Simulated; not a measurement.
# The cost of calculations on AlSiNH2F2

AlSiNH2F2 has 7 atoms, and is taken here as neutral and with spin multiplicity 1. A run at the MP2/def2-TZVPP level (205 basis functions) needed 18 s, on 1 thread of an Intel Xeon at 2.5 GHz (Skylake/Cascade Lake).

Neighbour distances include: Al–Si 2.77 Å, Si–F 1.84 Å, Al–F 1.67 to 1.90 Å, Si–N 1.68 Å. Single points, computed with an electronic-structure code. Each run used 1 thread of an Intel Xeon at 2.5 GHz (Skylake/Cascade Lake).

| Method | Basis | Energy (hartree) | Correlation energy (hartree) | HOMO–LUMO gap (eV) | Dipole (D) | Wall time | Notes |
| --- | --- | --- | --- | --- | --- | --- | --- |
| PBE0 | def2-TZVPD (221 functions) | −787.39178 | – | 5.92 | 3.70 | 29 s | also forces |
| MP2 | def2-TZVPP (205 functions) | −786.55597 | −0.88784 | – | – | 18 s | 13 frozen orbitals |
| CCSD(T) | def2-SVP (88 functions) | −785.88373 | −0.72589 | – | – | 16 s | 13 frozen orbitals |

No ratio to PBE0/def2-TZVPD is drawn for MP2/def2-TZVPP or CCSD(T)/def2-SVP, since the runs differ in settings.

The MP2/def2-TZVPP run was launched with `dft run input.yaml --threads 1 --pin off --max-ram 2610MiB --events-out events.jsonl --progress --plain --runs-dir runs`.

Each time is the wall time of a single run on a host shared with other jobs, which makes it rough. The program was a development build of December 2026, and later builds may differ in speed. Unless noted, its times include a search for a lower state from other starts. The results hold for the settings shown, and need not be converged.
